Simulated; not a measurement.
# The cost of calculations on C2H7GeNO

C2H7GeNO has 12 atoms, and is taken here as neutral and with spin multiplicity 1. A run at the CCSD(T)/def2-TZVPP level (270 basis functions) finished in 7.0 min, on 4 threads of an Arm Neoverse V1. Every run below took under ten minutes.

Neighbour distances include: Ge–N 2.10 Å, C–O 1.32 to 1.43 Å, C–N 1.26 Å, Ge–H 1.59 Å. Single points, run with an electronic-structure code. Each run used 4 threads of an Arm Neoverse V1.

| Method | Basis | Energy (hartree) | Correlation energy (hartree) | HOMO–LUMO gap (eV) | Dipole (D) | Wall time | Notes |
| --- | --- | --- | --- | --- | --- | --- | --- |
| BLYP-D4 | def2-TZVPP (270 functions) | −2287.45107 | – | 2.17 | – | 2.9 s |  |
| revPBE-D4 | def2-TZVPP (270 functions) | −2287.24564 | – | 2.21 | – | 3.0 s |  |
| B97M-V | def2-TZVPP (270 functions) | −2287.02218 | – | 2.68 | – | 13 s |  |
| r²SCAN-D4 | def2-TZVPP (270 functions) | −2287.31659 | – | 2.58 | 7.40 | 6.5 s | also forces |
| CAM-B3LYP-D4 | def2-TZVPP (270 functions) | −2287.47707 | – | 6.64 | – | 4.9 s |  |
| HSE06-D4 | def2-TZVPP (270 functions) | −2286.93219 | – | 3.43 | – | 4.4 s |  |
| PBE0-D4 | def2-TZVPP (270 functions) | −2286.94314 | – | 4.21 | – | 4.0 s |  |
| B2PLYP | def2-TZVPP (270 functions) | −2286.90607 | – | – | – | 8.0 s | 13 frozen orbitals |
| MP2 | def2-QZVPP (527 functions) | −2285.92449 | −1.34352 | – | – | 35 s | 13 frozen orbitals |
| RPA@PBE | def2-TZVPP (270 functions) | −2286.10335 | −1.65121 | – | – | 8.0 s | 13 frozen orbitals |
| CCSD(T) | def2-TZVPP (270 functions) | −2285.63203 | −1.10315 | – | – | 7.0 min | 13 frozen orbitals |

On like hardware and at like settings, B2PLYP/def2-TZVPP took about 2.8 times as long as BLYP-D4/def2-TZVPP, RPA@PBE/def2-TZVPP about 2.8 times and CCSD(T)/def2-TZVPP about 140 times. No ratio to BLYP-D4/def2-TZVPP is drawn for r²SCAN-D4/def2-TZVPP or MP2/def2-QZVPP, since the runs differ in settings.

The CCSD(T)/def2-TZVPP run was launched with `dft run in.yaml --threads 4 --pin off --events-out ev --progress --plain --max-ram 10444MiB`.

Times are wall-clock times, each measured once on a host shared with other jobs, which makes it rough. The program was a development build of December 2026, and later builds may differ in speed. Unless noted, its times include a search for a lower state from other starts. Results belong to these settings; their convergence is not shown here.
